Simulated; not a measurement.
# CH4S2Se at 2 levels of theory: results, times and hardware

CH4S2Se (SMILES C[Se](=S)S) has 8 atoms, and is taken here as neutral and with spin multiplicity 1. A run at the r²SCAN-D4/def2-SVP level (102 basis functions) needed 1.8 s, on 2 threads of an Intel Xeon at 2.7 GHz. Every run below took under ten seconds.

Neighbour distances: Se–S 2.03 to 2.33 Å, C–Se 1.99 Å, S–H 1.33 Å, C–H 1.09 Å. Single points, run with an electronic-structure code. Hardware for each run: 2 threads of an Intel Xeon at 2.7 GHz.
- r²SCAN-D4 (def2-SVP, 102 functions; no search from other starts): 1.8 s; energy −3237.77536 hartree
- HF (STO-3G, 45 functions): 0.25 s; energy −3199.53289 hartree

No cost ratio is given, since the runs differ in settings.

The r²SCAN-D4/def2-SVP run was launched with `dft run input.yaml --threads 2 --pin off --max-ram 4350MiB --events-out events.jsonl --progress --plain --runs-dir runs`.

Each time is the wall time of a single run on a host shared with other jobs, which makes it rough. The program was a development build of December 2026, and later builds may differ in speed. Unless noted, its times include a search for a lower state from other starts. The results hold for the settings shown, and need not be converged.
